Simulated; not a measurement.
What PBE and PBE-QIDH cost for C4H14GaN

C4H14GaN has 20 atoms, and is taken here with a charge of +1 and with spin multiplicity 2. A run at the PBE-QIDH/def2-TZVP level (287 basis functions) took 34 s, on 4 threads of an Arm Neoverse V2, building on an earlier run. Every run below took under five minutes.

Neighbour distances include: Ga–N 2.16 Å, C–N 1.46 to 1.48 Å, C–C 1.51 Å, Ga–H 1.58 to 1.59 Å. Single points, computed with an electronic-structure code. Settings: def2-TZVP (287 functions); unrestricted; no search from other starts. Each one ran with 4 threads of an Arm Neoverse V2.

Method    Energy (hartree)  Wall time  Notes
PBE-D4    −2139.59862       10 s       started from an earlier run
PBE0-D4   −2139.66347       66 s
PBE-QIDH  −2139.26785       34 s       14 frozen orbitals; started from an earlier run

No ratio to PBE-D4 is drawn for PBE0-D4 or PBE-QIDH, because of different settings or a start from an earlier run.

The PBE-QIDH run was launched with:
    dft run in.yaml --threads 4 --pin off --events-out ev --progress --plain --max-ram 4787MiB

Times are wall-clock times, each measured once on a shared host, where other jobs can slow it. The times of the program are those of a development build of December 2026. Results belong to these settings; their convergence is not shown here.
